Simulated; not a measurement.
# C6H4BCl at 2 levels of theory: results, times and hardware

C6H4BCl (SMILES C#CB1C=CC=C1Cl) has 12 atoms, and is taken here as neutral and with spin multiplicity 1. A run at the r²SCAN-D4/def2-SVP level (136 basis functions) needed 1.6 s, on 2 threads of an Intel Xeon 6975P-C (Granite Rapids).

Neighbour distances: C–Cl 1.72 Å, C–C 1.21 to 1.48 Å, B–C 1.49 to 1.60 Å, C–H 1.05 to 1.08 Å. Single points, run with an electronic-structure code. Hardware for each run: 2 threads of an Intel Xeon 6975P-C (Granite Rapids).
- r²SCAN-D4 (def2-SVP, 136 functions; no search from other starts): 1.6 s; energy −715.46603 hartree, HOMO–LUMO gap 1.52 eV
- HF (STO-3G, 48 functions): 0.24 s; energy −705.57245 hartree

No cost ratio is given, since the runs differ in settings.

The r²SCAN-D4/def2-SVP run was launched with `dft run input.yaml --threads 2 --pin off --max-ram 5220MiB --events-out events.jsonl --progress --plain --runs-dir runs`.

Times are wall-clock times, each measured once on a shared host, where other jobs can slow it. The program was a development build of December 2026, and later builds may differ in speed. Unless noted, its times include a search for a lower state from other starts. The results hold for the settings shown, and need not be converged.
